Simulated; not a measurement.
# C7H12O2: results and run times by method

C7H12O2 has 21 atoms, and is taken here with a charge of +1 and with spin multiplicity 2. A run at the CCSD(T)/def2-TZVPP level (447 basis functions) finished in 3.3 min, on one NVIDIA H100 GPU and 4 threads of an AMD EPYC 7R13 (Zen 3). Every run below took under five minutes.

Neighbour distances: C–O 1.25 to 1.31 Å, C–C 1.37 to 1.53 Å, O–H 1.03 Å, C–H 1.08 to 1.09 Å. Single points, run with an electronic-structure code. Settings: unrestricted. Hardware for each run: one NVIDIA H100 GPU and 4 threads of an AMD EPYC 7R13 (Zen 3).

| Method | Basis | Energy (hartree) | Correlation energy (hartree) | Wall time | Notes |
| --- | --- | --- | --- | --- | --- |
| PBE-D4 | def2-TZVPP (447 functions) | −423.76469 | – | 8.0 s |  |
| r²SCAN-D4 | def2-TZVPP (447 functions) | −424.04364 | – | 10 s |  |
| B3LYP-D4 | def2-TZVPP (447 functions) | −424.30761 | – | 6.0 s |  |
| PBE0-D4 | def2-TZVPP (447 functions) | −423.79311 | – | 5.5 s |  |
| ωB97M-V | def2-TZVPP (447 functions) | −424.09042 | – | 9.0 s |  |
| B2PLYP | def2-TZVPP (447 functions) | −423.91751 | – | 5.5 s | 9 frozen orbitals |
| MP2 | def2-QZVPP (873 functions) | −423.38565 | −1.68941 | 10 s | 9 frozen orbitals |
| CCSD(T) | def2-TZVPP (447 functions) | −423.40614 | −1.72871 | 3.3 min | 9 frozen orbitals |

No ratio to PBE-D4/def2-TZVPP is drawn for the higher levels, because of different settings or searches for a lower state. ⟨S²⟩ of the unrestricted determinant reaches 0.92, against 0.75 for a pure spin state.

The CCSD(T)/def2-TZVPP run was launched with `dft run in.yaml --threads 4 --pin off --events-out ev --progress --plain --max-ram 41984MiB --backend cuda --devices 0, --max-vram 37GiB`.

Each time is the wall time of a single run on a shared host, where other jobs can slow it. Other jobs may have used the GPU too. The program was a development build of December 2026, and later builds may differ in speed. Unless noted, its times include a search for a lower state from other starts. Results belong to these settings; their convergence is not shown here.
